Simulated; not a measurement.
# C12H32Ga2N2: results and run times by method

C12H32Ga2N2 has 48 atoms, and is taken here with a charge of +1 and with spin multiplicity 2. A run at the PBE0-D4/def2-TZVP level (722 basis functions) took 21 s, on one NVIDIA H100 GPU and 2 threads of an AMD EPYC 7R13 (Zen 3). Every run below took under a minute.

Neighbour distances include: Ga–Ga 2.91 Å, Ga–N 2.04 to 2.05 Å, Ga–C 1.99 Å, C–N 1.46 to 1.47 Å. Single points, computed with an electronic-structure code. Settings: def2-TZVP (722 functions); unrestricted; no search from other starts; density fitting. Each one ran with one NVIDIA H100 GPU and 2 threads of an AMD EPYC 7R13 (Zen 3).

| Method | Energy (hartree) | Wall time | Notes |
| --- | --- | --- | --- |
| PBE-D4 | −4434.41219 | 10 s | started from an earlier run |
| LC-ωPBE | −4434.88013 | 23 s | started from an earlier run |
| PBE0-D4 | −4434.57265 | 21 s |  |

No ratio to PBE-D4 is drawn for LC-ωPBE or PBE0-D4, because of different settings or a start from an earlier run.

The PBE0-D4 run was launched with `dft run in.yaml --threads 2 --pin off --events-out ev --progress --plain --max-ram 32768MiB --backend cuda --devices 0, --max-vram 18GiB`.

Each time is the wall time of a single run on a host shared with other jobs, which makes it rough. Other jobs may have used the GPU too. The times of the program are those of a development build of December 2026. The results hold for the settings shown, and need not be converged.
